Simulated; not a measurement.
# The cost of calculations on C5H6BClO

C5H6BClO (SMILES COC1=C(Cl)BC=C1) has 14 atoms, and is taken here as neutral and with spin multiplicity 1. A run at the r²SCAN-D4/def2-SVP level (146 basis functions) took 3.6 s, on 2 threads of an Arm Neoverse V2. Every run below took under ten seconds.

Neighbour distances include: C–Cl 1.73 Å, C–O 1.34 to 1.41 Å, C–C 1.33 to 1.50 Å, B–C 1.53 to 1.59 Å. Single points, computed with an electronic-structure code. Each one ran with 2 threads of an Arm Neoverse V2.
- r²SCAN-D4 (def2-SVP, 146 functions; no search from other starts): 3.6 s; energy −753.77933 hartree, HOMO–LUMO gap 1.32 eV
- HF (STO-3G, 50 functions): 0.30 s; energy −743.24685 hartree

No ratio is drawn from the two times, since the runs differ in settings.

The r²SCAN-D4/def2-SVP run was launched with `dft run input.yaml --threads 2 --pin off --max-ram 5220MiB --events-out events.jsonl --progress --plain --runs-dir runs`.

Each time is the wall time of a single run on a shared host, where other jobs can slow it. The program was a development build of December 2026, and later builds may differ in speed. Unless noted, its times include a search for a lower state from other starts. The results hold for the settings shown, and need not be converged.
